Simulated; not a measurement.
# C12H15BF4OS at 7 levels of theory: results, times and hardware

C12H15BF4OS (SMILES F[B-](F)(F)F.O=C(C[S+]1CCCC1)c1ccccc1) has 34 atoms, and is taken here as neutral and with spin multiplicity 1. A run at the RPA@PBE/def2-SVP level (345 basis functions) finished in 3.9 s, on one NVIDIA H100 GPU and 2 threads of an AMD EPYC 7R13 (Zen 3), building on an earlier run. Every run below took under ten seconds.

Neighbour distances include: C–S 1.84 to 1.86 Å, B–F 1.37 to 1.46 Å, C–O 1.23 Å, C–C 1.40 to 1.53 Å. No bond of normal length joins BF4 and C12H15OS, which come within 1.94 Å. Single points, run with an electronic-structure code. Settings: no search from other starts. Each one ran with one NVIDIA H100 GPU and 2 threads of an AMD EPYC 7R13 (Zen 3).

| Method | Basis | Energy (hartree) | Correlation energy (hartree) | HOMO–LUMO gap (eV) | Wall time | Notes |
| --- | --- | --- | --- | --- | --- | --- |
| PBE-D4 | def2-SVP (345 functions) | −1362.06790 | – | 2.63 | 2.4 s | started from an earlier run |
| r²SCAN-D4 | def2-TZVP (685 functions) | −1364.05135 | – | 3.61 | 3.6 s | density fitting; started from an earlier run |
| HF | 6-31G (205 functions) | −1357.78884 | – | 11.19 | 1.7 s |  |
| B3LYP-D4 | 6-31G (205 functions) | −1363.93707 | – | 5.17 | 2.4 s |  |
| PBE0-D4 | def2-SVP (345 functions) | −1362.15863 | – | 5.58 | 2.5 s | started from an earlier run |
| MP2 | def2-SVP (345 functions) | −1360.07199 | −2.76229 | – | 2.6 s | 23 frozen orbitals; started from an earlier run |
| RPA@PBE | def2-SVP (345 functions) | −1361.41109 | −4.26377 | – | 3.9 s | 23 frozen orbitals; started from an earlier run |

No ratio to PBE-D4/def2-SVP is drawn for the higher levels, because of different settings or a start from an earlier run.

The RPA@PBE/def2-SVP run was launched with `dft run in.yaml --threads 2 --pin off --events-out ev --progress --plain --max-ram 31744MiB --backend cuda --devices 0, --max-vram 18GiB`.

Times are wall-clock times, each measured once on a shared host, where other jobs can slow it. Other jobs may have used the GPU too. The program was a development build of December 2026, and later builds may differ in speed. Results belong to these settings; their convergence is not shown here.
